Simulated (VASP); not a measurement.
# How long does r²SCAN take for PtHg3?

The system is a crystal of composition PtHg3. A run at the r²SCAN level (4 atoms, 10×10×10 k mesh) needed 4.4 min in VASP, with 1 MPI rank on an Intel Xeon. Every run below took under five minutes.

Cell: 4 atoms, space group Pm-3m, edges of 4.344 Å, angles of 90°, 20.50 Å³ per atom. Single points, run with VASP 6.6.1. Settings: no spin polarisation.
- PBE (plane waves to 500 eV with PAW (Hg, Pt); 6×6×6 mesh): 32 s with 1 MPI rank on an Intel Xeon Platinum 8488C (Sapphire Rapids); no gap, pressure −0.8 GPa
- PBEsol (plane waves to 500 eV with PAW (Hg, Pt); 11×11×11 mesh): 65 s with 1 MPI rank on an AMD EPYC (Zen 5); no gap, pressure −6.9 GPa
- r²SCAN (plane waves to 550 eV with PAW (Hg, Pt); 10×10×10 mesh): 4.4 min with 1 MPI rank on an Intel Xeon; no gap, pressure −3.3 GPa

No ratio to PBE is drawn for r²SCAN, since the runs differ in hardware and settings. The time of r²SCAN includes a first step with PBE, which took 93 s.

Each step of the r²SCAN run was launched with `mpirun -np 1 vasp_std > vasp.out`.

Each time is the wall time of a single run on a host shared with other jobs, which makes it rough. Results belong to these settings; their convergence is not shown here.
